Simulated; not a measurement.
# How long does r²SCAN take for MgNSeS?

MgNSeS (SMILES [Mg-4]1[N+]2=[S][Se+4]12) has 4 atoms, and is taken here with a charge of +1 and with spin multiplicity 1. A run at the r²SCAN-D4/def2-SVP level (82 basis functions) finished in 6.9 s, on 1 thread of an AMD EPYC (Zen 3).

Neighbour distances include: Se–S 2.12 Å, Mg–Se 2.89 Å, N–Se 2.00 Å, N–S 1.60 Å. Single points, run with an electronic-structure code. Each run used 1 thread of an AMD EPYC (Zen 3).

| Method | Basis | Energy (hartree) | Wall time | Notes |
| --- | --- | --- | --- | --- |
| r²SCAN-D4 | def2-SVP (82 functions) | −3053.62256 | 6.9 s | no search from other starts |
| HF | STO-3G (41 functions) | −3017.36841 | 2.1 s |  |

No ratio is drawn from the two times, since the runs differ in settings. A busy host probably lengthened the run of HF/STO-3G.

The r²SCAN-D4/def2-SVP run was launched with `dft run input.yaml --threads 1 --pin off --max-ram 2610MiB --events-out events.jsonl --progress --plain --runs-dir runs`.

Times are wall-clock times, each measured once on a shared host, where other jobs can slow it. The program was a development build of December 2026, and later builds may differ in speed. Unless noted, its times include a search for a lower state from other starts. The results hold for the settings shown, and need not be converged.
